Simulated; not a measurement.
# How long does r²SCAN take for Ta5AlB2?

The system is a crystal of composition Ta5AlB2. A run at the r²SCAN level (8 atoms, 12×12×2 k mesh) finished in 8.3 s, on 1 thread of an AMD EPYC 9R45 (Zen 5). Every run below took under a minute.

Starting cell: 8 atoms, space group P-3m1, edges of 3.159, 3.159 and 14.523 Å, angles of 90°, 90° and 120°, 15.69 Å³ per atom. Relaxation of cell and atoms, computed with an electronic-structure code. Settings: plane waves to 420 eV with PAW; a 12×12×2 k mesh; no spin polarisation. PBE took 23 s on 1 thread of an AMD EPYC 9R45 (Zen 5). Result: relaxed volume 15.69 Å³/atom, no gap.

Another cell: 8 atoms, space group P-3m1, edges of 3.147, 3.147 and 14.634 Å, angles of 90°, 90° and 120°, 15.69 Å³ per atom. Single point with forces and stress, run with an electronic-structure code. Settings: plane waves to 500 eV with PAW; a 12×12×2 k mesh; no spin polarisation. r²SCAN took 8.3 s on 1 thread of an AMD EPYC 9R45 (Zen 5). Result: no gap, pressure −2.5 GPa, largest force 0.198 eV/Å.

The r²SCAN run was launched with `dft run input.yaml --threads 1 --pin off --max-ram 2560MiB --backend cpu --events-out ev --progress --plain --runs-dir out`.

Each time is the wall time of a single run on a host shared with other jobs, which makes it rough. The program was a development build of December 2026, and later builds may differ in speed. The results hold for the settings shown, and need not be converged.
